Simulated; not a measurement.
# How long does r²SCAN take for CH2NSn?

CH2NSn (SMILES N=[C]=[SnH]) has 5 atoms, and is taken here as neutral and with spin multiplicity 2. A run at the r²SCAN-D4/def2-SVP level (64 basis functions) took 2.8 s, on 1 thread of an Intel Xeon Platinum 8259CL (Cascade Lake). Every run below took under ten seconds.

Neighbour distances: Sn–C 2.12 Å, C–N 1.20 Å, Sn–H 1.80 Å, N–H 1.01 Å. Single points, run with an electronic-structure code. Settings: unrestricted. Each run used 1 thread of an Intel Xeon Platinum 8259CL (Cascade Lake).

| Method | Basis | Energy (hartree) | Wall time | Notes |
| --- | --- | --- | --- | --- |
| r²SCAN-D4 | def2-SVP (64 functions) | −308.23570 | 2.8 s | no search from other starts; core potential |
| HF | STO-3G (39 functions) | −6055.46282 | 3.0 s |  |

No cost ratio is given, since the runs differ in settings.

The r²SCAN-D4/def2-SVP run was launched with `dft run input.yaml --threads 1 --pin off --max-ram 2610MiB --events-out events.jsonl --progress --plain --runs-dir runs`.

Each time is the wall time of a single run on a host shared with other jobs, which makes it rough. The program was a development build of December 2026, and later builds may differ in speed. Unless noted, its times include a search for a lower state from other starts. The results hold for the settings shown, and need not be converged.
